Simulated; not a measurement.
# How long does CCSD(T) take for Mo2Si5?

Mo2Si5 has 7 atoms, and is taken here with a charge of +1 and with spin multiplicity 2. A run at the CCSD(T)/def2-SVP level (152 basis functions) needed 4.1 min, on 4 threads of an Arm Neoverse V2, building on an earlier run. Every run below took under five minutes.

Neighbour distances: Mo–Mo 2.17 Å, Mo–Si 2.41 to 2.84 Å, Si–Si 2.37 to 2.62 Å. Single points, run with an electronic-structure code. Settings: unrestricted; no search from other starts. Each one ran with 4 threads of an Arm Neoverse V2.

| Method | Basis | Energy (hartree) | Correlation energy (hartree) | Wall time | Notes |
| --- | --- | --- | --- | --- | --- |
| PBE-D4 | def2-TZVP (265 functions) | −1583.07425 | – | 18 s | core potential; started from an earlier run; also forces |
| r²SCAN-D4 | def2-TZVP (265 functions) | −1583.62923 | – | 46 s | core potential; started from an earlier run |
| HF | STO-3G (99 functions) | −9299.72876 | – | 8.0 s |  |
| HSE06-D4 | def2-TZVP (265 functions) | −1583.03149 | – | 49 s | core potential; started from an earlier run |
| PBE0-D4 | def2-TZVP (265 functions) | −1583.06159 | – | 2.0 min | core potential; started from an earlier run |
| MP2 | def2-TZVP (265 functions) | −1580.76963 | −1.37555 | 25 s | 25 frozen orbitals; core potential; started from an earlier run |
| CCSD(T) | def2-SVP (152 functions) | −1580.08327 | −1.24497 | 4.1 min | 25 frozen orbitals; core potential; started from an earlier run |

No ratio to PBE-D4/def2-TZVP is drawn for the higher levels, since the runs differ in settings. ⟨S²⟩ of the unrestricted determinant reaches 4.60, against 0.75 for a pure spin state. The T1 diagnostic reaches 0.091, so coupled cluster is less dependable here than usual.

The CCSD(T)/def2-SVP run was launched with `dft run in.yaml --threads 4 --pin off --events-out ev --progress --plain --max-ram 4787MiB`.

Times are wall-clock times, each measured once on a shared host, where other jobs can slow it. The program was a development build of December 2026, and later builds may differ in speed. Results belong to these settings; their convergence is not shown here.
